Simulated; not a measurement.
NaN2Cl at 11 levels of theory: results, times and hardware

NaN2Cl has 4 atoms, and is taken here as neutral and with spin multiplicity 1. A run at the CCSD(T)/def2-TZVPD level (155 basis functions) needed 82 s, on 1 thread of an Intel Xeon at 2.5 GHz (Skylake/Cascade Lake). Every run below took under five minutes.

Neighbour distances: Na–Cl 2.25 Å, Na–N 2.31 Å, N–N 1.10 Å. Single points, run with an electronic-structure code. Each run used 1 thread of an Intel Xeon at 2.5 GHz (Skylake/Cascade Lake).

Method          Basis                       Energy (hartree)  Correlation energy (hartree)  Wall time  Notes
PBE-D3(BJ)-ATM  def2-SVP (61 functions)     −731.36942        –                             2.0 s
RPBE-D3(BJ)     def2-SVP (61 functions)     −731.75717        –                             2.0 s
B97M-V          def2-SVP (61 functions)     −731.61586        –                             11 s
HF              def2-SVP (61 functions)     −730.06579        –                             0.96 s
B3LYP           def2-SVP (61 functions)     −731.81911        –                             2.7 s
revPBE0-D4      def2-SVP (61 functions)     −731.62710        –                             2.4 s
ωB97M-V         def2-SVP (61 functions)     −731.73549        –                             12 s
B2PLYP          def2-SVP (61 functions)     −731.43496        –                             4.2 s      8 frozen orbitals
MP2             def2-SVP (61 functions)     −730.51861        −0.45282                      1.3 s      8 frozen orbitals
RPA@PBE         def2-SVP (61 functions)     −730.71896        −0.68175                      4.5 s      8 frozen orbitals
CCSD(T)         def2-SVP (61 functions)     −730.54633        −0.48054                      3.9 s      8 frozen orbitals
CCSD(T)         def2-TZVPD (155 functions)  −731.21103        −0.79370                      82 s       8 frozen orbitals

On like hardware and at like settings, B97M-V/def2-SVP took about 5.2 times as long as PBE-D3(BJ)-ATM/def2-SVP, ωB97M-V/def2-SVP about 5.8 times and B2PLYP/def2-SVP about 2.1 times. No ratio to PBE-D3(BJ)-ATM/def2-SVP is drawn for some of the others, because of different settings or possibly different loads on the hosts. MP2/def2-SVP gives 94 % of the correlation energy of CCSD(T)/def2-SVP.

The CCSD(T)/def2-TZVPD run was launched with:
    dft run molecule.yaml --threads 1 --pin off --max-ram 2610MiB --events-out events.jsonl --progress --plain --runs-dir runs

Each time is the wall time of a single run on a shared host, where other jobs can slow it. The program was a development build of December 2026, and later builds may differ in speed. Unless noted, its times include a search for a lower state from other starts. Results belong to these settings; their convergence is not shown here.
